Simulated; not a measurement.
# What PBE and PBE0 cost for Hf2Cl8

Hf2Cl8 has 10 atoms, and is taken here with a charge of +1 and with spin multiplicity 2. A run at the PBE0-D4/def2-TZVP level (376 basis functions) took 2.6 min, on 4 threads of an Intel Xeon at 2.5 GHz. Every run below took under five minutes.

Neighbour distances: Hf–Hf 4.11 Å, Hf–Cl 2.33 to 2.72 Å. Single points, run with an electronic-structure code. Settings: def2-TZVP (376 functions); unrestricted; no search from other starts; core potential. Each run used 4 threads of an Intel Xeon at 2.5 GHz.
- PBE-D4 (started from an earlier run): 47 s; energy −3776.61445 hartree
- PBE0-D4: 2.6 min; energy −3776.80942 hartree

No ratio is drawn from the two times, since the runs differ in settings.

The PBE0-D4 run was launched with `dft run in.yaml --threads 4 --pin off --events-out ev --progress --plain --max-ram 6963MiB`.

Times are wall-clock times, each measured once on a host shared with other jobs, which makes it rough. The times of the program are those of a development build of December 2026. The results hold for the settings shown, and need not be converged.
